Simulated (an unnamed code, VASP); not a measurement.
How long does r²SCAN take for ScF3?

The system is a crystal of composition ScF3. A relaxation of cell and atoms at the r²SCAN+rVV10 level (8 atoms, 8×8×4 k mesh) took 84 s in the unnamed code, on 4 threads of an Arm Neoverse V1.

Starting cell: 8 atoms, space group Cmcm, edges of 4.863, 4.863 and 6.495 Å, angles of 90°, 90° and 143.1°, 11.52 Å³ per atom. Relaxation of cell and atoms, run with the unnamed code. Settings: plane waves to 500 eV with PAW; an 8×8×4 k mesh; no spin polarisation. r²SCAN+rVV10 took 84 s on 4 threads of an Arm Neoverse V1. Result: relaxed volume 10.22 Å³/atom, gap 5.98 eV.

Starting cell: 8 atoms, space group P1, edges of 4.848, 4.838 and 6.597 Å, angles of 90.2°, 89.5° and 144.1°, 11.34 Å³ per atom. Relaxation of cell and atoms, run with VASP 6.6.1. Settings: plane waves to 600 eV with PAW (F, Sc_sv); a 6×6×4 k mesh; no spin polarisation; PBEsol. Result: relaxed volume 11.01 Å³/atom, gap 5.55 eV.

The r²SCAN+rVV10 run was launched with:
    dft run input.yaml --threads 4 --pin off --max-ram 4608MiB --backend cpu --events-out ev --progress --plain --runs-dir out

Times are wall-clock times, each measured once on a shared host, where other jobs can slow it. The times of the unnamed code are those of a development build of December 2026. Gaps are read on the k mesh, which can miss the band edges. Results belong to these settings; their convergence is not shown here.
